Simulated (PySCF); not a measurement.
# The cost of calculations on CH5ClN2W

CH5ClN2W (SMILES [CH3][W](=[NH])(=[NH])[Cl]) has 10 atoms, and is taken here as neutral and with spin multiplicity 1. A run at the B3LYP/def2-SVP level (117 basis functions) needed 82 s in PySCF, on 1 thread of an Intel Xeon at 2.5 GHz (Skylake/Cascade Lake). Every run below took under five minutes.

Neighbour distances include: W–Cl 2.29 Å, W–N 1.74 Å, W–C 2.11 Å, N–H 1.01 Å. Single points, run with PySCF 2.14.0. Settings: def2-SVP (117 functions); core potential. Each run used 1 thread of an Intel Xeon at 2.5 GHz (Skylake/Cascade Lake).

| Method | Energy (hartree) | HOMO–LUMO gap (eV) | Dipole (D) | Wall time |
| --- | --- | --- | --- | --- |
| PBE | −677.43942 | 3.97 | 2.28 | 80 s |
| SVWN5 | −674.91705 | 3.93 | 2.27 | 48 s |
| M06-L | −677.78838 | 4.37 | 2.44 | 2.1 min |
| r²SCAN | −677.68778 | 4.35 | 2.39 | 2.3 min |
| B3LYP | −677.79482 | 5.61 | 2.28 | 82 s |
| BHLYP | −677.50260 | 8.20 | 2.35 | 76 s |
| PBE0 | −677.41611 | 6.07 | 2.38 | 79 s |

At the same numerical settings on the same kind of machine, r²SCAN took about 1.7 times as long as PBE, and PBE0 about as long.

The B3LYP run was launched with `OMP_NUM_THREADS=1 python calc.py`.

Times are wall-clock times, each measured once on a shared host, where other jobs can slow it. Results belong to these settings; their convergence is not shown here.
